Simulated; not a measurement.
# How long does PBE0 take for HfI2F2?

HfI2F2 (SMILES [F][Hf]([F])([I])[I]) has 5 atoms, and is taken here as neutral and with spin multiplicity 3, which need not be its ground state. A run at the PBE0/def2-TZVPD level (241 basis functions) took 53 s, on 2 threads of an Intel Xeon 6975P-C (Granite Rapids).

Neighbour distances: Hf–I 2.70 Å, Hf–F 1.89 Å. Single point, run with an electronic-structure code. Settings: def2-TZVPD (241 functions); unrestricted; core potential. PBE0 took 53 s on 2 threads of an Intel Xeon 6975P-C (Granite Rapids). Result: energy −843.20001 hartree.

Another geometry was used too. Neighbour distances: Hf–I 2.97 to 3.09 Å, Hf–F 1.53 to 1.69 Å. The geometry need not be a minimum. Single point with forces, computed with an electronic-structure code. Settings: def2-mTZVPP (156 functions); restricted open-shell; density fitting; core potential. revPBE0-D3(BJ)-ATM took 68 s on 4 threads of an Intel Xeon at 2.5 GHz. Result: energy −843.03537 hartree, dipole 1.38 D.

The PBE0/def2-TZVPD run was launched with `dft run input.yaml --threads 2 --pin off --max-ram 5220MiB --events-out events.jsonl --progress --plain --runs-dir runs`.

Each time is the wall time of a single run on a host shared with other jobs, which makes it rough. The times of the program are those of a development build of December 2026. Unless noted, its times include a search for a lower state from other starts. The results hold for the settings shown, and need not be converged.
